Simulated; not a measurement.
# B9P2H10: results and run times by method

B9P2H10 has 21 atoms, and is taken here with a charge of −1 and with spin multiplicity 3, which need not be its ground state. A run at the PBE0-D4/def2-SVP level (212 basis functions) took 29 s, on 4 threads of an Arm Neoverse V2. Every run below took under a minute.

Neighbour distances: P–P 2.27 Å, B–P 1.97 to 2.11 Å, B–B 1.75 to 1.86 Å, B–H 1.21 to 1.37 Å. Single points, run with an electronic-structure code. Settings: def2-SVP (212 functions); unrestricted; no search from other starts. Hardware for each run: 4 threads of an Arm Neoverse V2.
- PBE-D4 (started from an earlier run): 11 s; energy −911.45306 hartree
- r²SCAN-D4 (started from an earlier run): 26 s; energy −911.91826 hartree
- PBE0-D4: 29 s; energy −911.57568 hartree

No ratio to PBE-D4 is drawn for r²SCAN-D4 or PBE0-D4, because of different settings or a start from an earlier run. The highest filled level lies above zero in at least one run, where the extra charge is then held only by the finite basis.

The PBE0-D4 run was launched with `dft run in.yaml --threads 4 --pin off --events-out ev --progress --plain --max-ram 6963MiB`.

Each time is the wall time of a single run on a shared host, where other jobs can slow it. The program was a development build of December 2026, and later builds may differ in speed. Results belong to these settings; their convergence is not shown here.
